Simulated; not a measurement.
# The cost of calculations on C5H6BrFO

C5H6BrFO (SMILES C=CC(C)(F)C(=O)Br) has 14 atoms, and is taken here as neutral and with spin multiplicity 1. A run at the CCSD(T)/def2-SVP level (160 basis functions) needed 97 s, on 4 threads of an Arm Neoverse V1. Every run below took under five minutes.

Neighbour distances include: C–Br 1.96 Å, C–F 1.38 Å, C–O 1.19 Å, C–C 1.33 to 1.54 Å. Single points, computed with an electronic-structure code. Each run used 4 threads of an Arm Neoverse V1.
- MP2 (def2-TZVPP, 349 functions; 16 frozen orbitals): 17 s; energy −2941.24026 hartree, correlation energy −1.57001 hartree
- CCSD(T) (def2-SVP, 160 functions; 16 frozen orbitals): 97 s; energy −2940.28301 hartree, correlation energy −1.35923 hartree

No ratio is drawn from the two times, since the runs differ in settings.

Another geometry was used too. Neighbour distances include: C–Br 1.96 Å, C–F 1.38 Å, C–O 1.18 Å, C–C 1.32 to 1.53 Å. Single point, computed with an electronic-structure code. Settings: def2-SVP (160 functions); no search from other starts. r²SCAN-D4 took 3.9 s on 4 threads of an Arm Neoverse V1. Result: energy −2942.55463 hartree.

The CCSD(T)/def2-SVP run was launched with `dft run input.yaml --threads 4 --pin off --max-ram 7830MiB --events-out events.jsonl --progress --plain --runs-dir runs`.

Times are wall-clock times, each measured once on a shared host, where other jobs can slow it. The times of the program are those of a development build of December 2026. Unless noted, its times include a search for a lower state from other starts. The results hold for the settings shown, and need not be converged.
